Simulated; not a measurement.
# What PBE and PBE0 cost for P3Se

P3Se has 4 atoms, and is taken here with a charge of +1 and with spin multiplicity 3, which need not be its ground state. A run at the PBE0-D4/def2-TZVP level (159 basis functions) took 3.4 s, on 4 threads of an Arm Neoverse V2. Every run below took under ten seconds.

Neighbour distances: P–Se 2.35 Å, P–P 2.20 to 2.23 Å. Single points, computed with an electronic-structure code. Settings: def2-TZVP (159 functions); unrestricted; no search from other starts. Hardware for each run: 4 threads of an Arm Neoverse V2.

| Method | Energy (hartree) | Wall time | Notes |
| --- | --- | --- | --- |
| PBE-D4 | −3424.55019 | 1.9 s | started from an earlier run |
| r²SCAN-D4 | −3425.26928 | 5.0 s | started from an earlier run |
| PBE0-D4 | −3424.69332 | 3.4 s |  |

No ratio to PBE-D4 is drawn for r²SCAN-D4 or PBE0-D4, because of different settings or a start from an earlier run.

The PBE0-D4 run was launched with `dft run in.yaml --threads 4 --pin off --events-out ev --progress --plain --max-ram 3916MiB`.

Times are wall-clock times, each measured once on a host shared with other jobs, which makes it rough. The program was a development build of December 2026, and later builds may differ in speed. The results hold for the settings shown, and need not be converged.
